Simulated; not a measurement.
# The cost of calculations on CHClSi

CHClSi (SMILES [SiH-]=[C]Cl) has 4 atoms, and is taken here with a charge of −1 and with spin multiplicity 2. A run at the CCSD(T)/def2-SVPD level (79 basis functions) needed 33 s, on 1 thread of an AMD EPYC (Zen 3).

Neighbour distances: C–Cl 1.75 Å, Si–C 1.75 Å, Si–H 1.55 Å. Single points, computed with an electronic-structure code. Settings: unrestricted. Each one ran with 1 thread of an AMD EPYC (Zen 3).
- MP2 (def2-TZVPPD, 153 functions; 11 frozen orbitals): 42 s; energy −787.24736 hartree, correlation energy −0.42559 hartree
- CCSD(T) (def2-SVPD, 79 functions; 11 frozen orbitals): 33 s; energy −786.93762 hartree, correlation energy −0.41342 hartree

No ratio is drawn from the two times, since the runs differ in settings. ⟨S²⟩ of the unrestricted determinant reaches 1.28, against 0.75 for a pure spin state. The T1 diagnostic reaches 0.060, so coupled cluster is less dependable here than usual.

Another geometry was used too. Neighbour distances: C–Cl 1.85 Å, Si–C 1.75 Å, Si–H 1.52 Å. Single point, run with an electronic-structure code. Settings: def2-SVPD (79 functions); unrestricted; no search from other starts. r²SCAN-D4 took 9.6 s on 1 thread of an AMD EPYC (Zen 3). Result: energy −787.97438 hartree.

The highest filled level lies above zero in at least one run, where the extra charge is then held only by the finite basis.

The CCSD(T)/def2-SVPD run was launched with `dft run input.yaml --threads 1 --pin off --max-ram 2610MiB --events-out events.jsonl --progress --plain --runs-dir runs`.

Times are wall-clock times, each measured once on a shared host, where other jobs can slow it. The program was a development build of December 2026, and later builds may differ in speed. Unless noted, its times include a search for a lower state from other starts. Results belong to these settings; their convergence is not shown here.
